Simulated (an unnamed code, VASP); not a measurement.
# The cost of calculations on TiAgO2

The system is a crystal of composition TiAgO2. A run at the HSE06 level (4 atoms, 4×4×4 k mesh) finished in 36 min in VASP, with 4 MPI ranks on an Intel Xeon Platinum 8375C (Ice Lake).

Starting cell: 4 atoms, space group R-3m, edges of 5.433 Å, angles of 33.4°, 10.81 Å³ per atom. Relaxation of cell and atoms, run with the unnamed code. Further output: populations. Settings: plane waves to 420 eV with PAW; a 6×6×6 k mesh; spin-polarised; PBE. Result: relaxed volume 17.09 Å³/atom, no gap.

Another cell: 4 atoms, space group R-3m, edges of 2.990, 2.990 and 6.410 Å, angles of 103.5°, 103.5° and 60°, 11.95 Å³ per atom. Single point with forces, stress, populations and fields on a grid, computed with VASP 6.6.1. Settings: plane waves to 520 eV with PAW (Ag, O, Ti_sv); a 4×4×4 k mesh; spin-polarised. HSE06 took 36 min with 4 MPI ranks on an Intel Xeon Platinum 8375C (Ice Lake). Result: no gap, pressure 29.1 GPa, largest force 2.957 eV/Å.

The forces show that the atoms are well away from equilibrium. The time of HSE06 includes a first step with PBE, which took 17 s.

Each step of the HSE06 run was launched with `mpirun -np 4 vasp_std > vasp.out`.

Each time is the wall time of a single run on a host shared with other jobs, which makes it rough. The 4×4×4 mesh is coarse, and a denser one would cost more. Some runs may not have reached the lowest state. Results belong to these settings; their convergence is not shown here.
